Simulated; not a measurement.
# What r²SCAN and CCSD(T) cost for C6H7ClN2

C6H7ClN2 (SMILES CNc1cncc(Cl)c1) has 16 atoms, and is taken here as neutral and with spin multiplicity 1. A run at the CCSD(T)/def2-SVP level (165 basis functions) took 73 s, on 4 threads of an Arm Neoverse V1. Every run below took under five minutes.

Neighbour distances include: C–Cl 1.75 Å, C–N 1.32 to 1.44 Å, C–C 1.39 to 1.42 Å, N–H 1.01 Å. Single points, run with an electronic-structure code. Hardware for each run: 4 threads of an Arm Neoverse V1.

| Method | Basis | Energy (hartree) | Correlation energy (hartree) | Wall time | Notes |
| --- | --- | --- | --- | --- | --- |
| MP2 | def2-TZVPP (388 functions) | −801.35455 | −1.55481 | 18 s | 13 frozen orbitals |
| CCSD(T) | def2-SVP (165 functions) | −800.62447 | −1.35976 | 73 s | 13 frozen orbitals |

No ratio is drawn from the two times, since the runs differ in settings.

Another geometry was used too. Neighbour distances include: C–Cl 1.73 Å, C–N 1.31 to 1.44 Å, C–C 1.38 to 1.41 Å, N–H 1.01 Å. Single point, run with an electronic-structure code. Settings: def2-SVP (165 functions); no search from other starts. r²SCAN-D4 took 2.8 s on 4 threads of an Arm Neoverse V1. Result: energy −801.93130 hartree.

The CCSD(T)/def2-SVP run was launched with `dft run input.yaml --threads 4 --pin off --max-ram 7830MiB --events-out events.jsonl --progress --plain --runs-dir runs`.

Each time is the wall time of a single run on a shared host, where other jobs can slow it. The times of the program are those of a development build of December 2026. Unless noted, its times include a search for a lower state from other starts. The results hold for the settings shown, and need not be converged.
